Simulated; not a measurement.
The cost of calculations on C2H8N2W

C2H8N2W has 13 atoms, and is taken here with a charge of +1 and with spin multiplicity 2. A run at the PBE0/def2-SVPD level (179 basis functions) finished in 11 s, on 2 threads of an Intel Xeon 6975P-C (Granite Rapids).

Neighbour distances: W–N 1.75 Å, W–C 2.12 Å, N–H 1.01 Å, C–H 1.09 to 1.10 Å. Single point with forces, computed with an electronic-structure code. Settings: def2-TZVPD (263 functions); unrestricted; core potential. r²SCAN50-D3(BJ) took 64 s on 4 threads of an Arm Neoverse V2. Result: energy −257.16031 hartree.

⟨S²⟩ of the unrestricted determinant reaches 0.95, against 0.75 for a pure spin state.

Another geometry was used too. Neighbour distances: W–N 1.75 Å, W–C 2.12 Å, N–H 1.02 Å, C–H 1.10 Å. Single point, run with an electronic-structure code. Settings: def2-SVPD (179 functions); unrestricted; core potential. PBE0 took 11 s on 2 threads of an Intel Xeon 6975P-C (Granite Rapids). Result: energy −256.95630 hartree.

The PBE0/def2-SVPD run was launched with:
    dft run input.yaml --threads 2 --pin off --max-ram 6090MiB --events-out events.jsonl --progress --plain --runs-dir runs

Times are wall-clock times, each measured once on a shared host, where other jobs can slow it. The times of the program are those of a development build of December 2026. Unless noted, its times include a search for a lower state from other starts. Results belong to these settings; their convergence is not shown here.
